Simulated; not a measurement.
C4H14InN at 2 levels of theory: results, times and hardware

C4H14InN has 20 atoms, and is taken here with a charge of −1 and with spin multiplicity 2. A run at the PBE0-D4/def2-TZVPD level (367 basis functions) needed 46 s, on 4 threads of an Arm Neoverse V1. Every run below took under a minute.

Neighbour distances include: In–N 2.42 Å, In–C 2.19 Å, C–N 1.47 Å, N–H 1.02 Å. Single points, run with an electronic-structure code. Settings: def2-TZVPD (367 functions); unrestricted; no search from other starts; core potential. Hardware for each run: 4 threads of an Arm Neoverse V1.

Method   Energy (hartree)  Wall time  Notes
PBE-D4   −405.51759        17 s       started from an earlier run
PBE0-D4  −405.54789        46 s

No cost ratio is given, since the runs differ in settings. The highest filled level lies above zero in at least one run, where the extra charge is then held only by the finite basis.

The PBE0-D4 run was launched with:
    dft run in.yaml --threads 4 --pin off --events-out ev --progress --plain --max-ram 4787MiB

Each time is the wall time of a single run on a shared host, where other jobs can slow it. The times of the program are those of a development build of December 2026. Results belong to these settings; their convergence is not shown here.
